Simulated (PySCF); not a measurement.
# C5H6ClNS at 3 levels of theory: results, times and hardware

C5H6ClNS (SMILES Cc1nc(C)c(Cl)s1) has 14 atoms, and is taken here as neutral and with spin multiplicity 1. An NMR calculation at the PBE0/pcSseg-1 level (180 basis functions) took 21 s in PySCF, on 1 thread of an Arm Neoverse V2. Every run below took under a minute.

Neighbour distances include: C–Cl 1.71 Å, C–S 1.74 to 1.76 Å, C–N 1.28 to 1.36 Å, C–C 1.37 to 1.49 Å. NMR calculations with field gradients, run with PySCF 2.14.0 (with in-house routines). Settings: density fitting. Each one ran with 1 thread of an Arm Neoverse V2.

| Method | Basis | Mean C shielding (ppm) | Mean H shielding (ppm) | HOMO–LUMO gap (eV) | Wall time | Notes |
| --- | --- | --- | --- | --- | --- | --- |
| BP86 | pcSseg-1 (180 functions) | 84.6 | 29.14 | 3.98 | 31 s | also a triplet excitation |
| PBE0 | pcSseg-1 (180 functions) | 87.7 | 29.11 | 5.88 | 21 s |  |
| ωB97X-D | STO-3G (54 functions) | 152.5 | 30.87 | 10.54 | 5.0 s |  |

No ratio to BP86/pcSseg-1 is drawn for PBE0/pcSseg-1 or ωB97X-D/STO-3G, since the runs differ in settings.

Times are wall-clock times, each measured once on a shared host, where other jobs can slow it. Results belong to these settings; their convergence is not shown here.
